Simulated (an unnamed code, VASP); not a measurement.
# Ca2SiSe4: results and run times by method

The system is a crystal of composition Ca2SiSe4. A relaxation of cell and atoms at the r²SCAN+rVV10 level (7 atoms, 4×4×6 k mesh) took 70 min in VASP, with 1 MPI rank on an AMD EPYC (Zen 5).

Starting cell: 7 atoms, space group Cmmm, edges of 7.154, 7.154 and 3.785 Å, angles of 90°, 90° and 107°, 26.46 Å³ per atom. Relaxation of cell and atoms, computed with VASP 6.6.1. Settings: plane waves to 550 eV with PAW (Ca_sv, Se, Si); a 4×4×6 k mesh; no spin polarisation. r²SCAN+rVV10 took 70 min with 1 MPI rank on an AMD EPYC (Zen 5). Result: relaxed volume 26.88 Å³/atom, gap 0.33 eV.

The time of r²SCAN+rVV10 includes a first relaxation with PBE, which took 10 min.

Starting cell: 7 atoms, space group Cmmm, edges of 7.216, 7.216 and 4.139 Å, angles of 90°, 90° and 109.6°, 29.02 Å³ per atom. Relaxation of cell and atoms, run with the unnamed code. Settings: plane waves to 420 eV with PAW; a 4×4×6 k mesh; no spin polarisation. PBEsol result: relaxed volume 26.46 Å³/atom, gap 0.02 eV.

Each step of the r²SCAN+rVV10 run was launched with `mpirun -np 1 vasp_std > vasp.out`.

Each time is the wall time of a single run on a host shared with other jobs, which makes it rough. The unnamed code was a development build of December 2026. Gaps are read on the k mesh, which can miss the band edges. The results hold for the settings shown, and need not be converged.
